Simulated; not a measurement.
# What HF and r²SCAN cost for C2H4BF2

C2H4BF2 (SMILES CC(F)[B+]F) has 9 atoms, and is taken here with a charge of +1 and with spin multiplicity 1. A run at the r²SCAN-D4/def2-SVP level (90 basis functions) finished in 6.3 s, on 1 thread of an AMD EPYC (Zen 3). Every run below took under ten seconds.

Neighbour distances include: C–F 1.35 Å, B–F 1.22 Å, C–C 1.56 Å, B–C 1.52 Å. Single points, run with an electronic-structure code. Each one ran with 1 thread of an AMD EPYC (Zen 3).
- r²SCAN-D4 (def2-SVP, 90 functions; no search from other starts): 6.3 s; energy −302.46249 hartree
- HF (STO-3G, 29 functions): 0.89 s; energy −297.38255 hartree

No ratio is drawn from the two times, since the runs differ in settings. A busy host probably lengthened the run of r²SCAN-D4/def2-SVP.

The r²SCAN-D4/def2-SVP run was launched with `dft run input.yaml --threads 1 --pin off --max-ram 2610MiB --events-out events.jsonl --progress --plain --runs-dir runs`.

Each time is the wall time of a single run on a shared host, where other jobs can slow it. The times of the program are those of a development build of December 2026. Unless noted, its times include a search for a lower state from other starts. The results hold for the settings shown, and need not be converged.
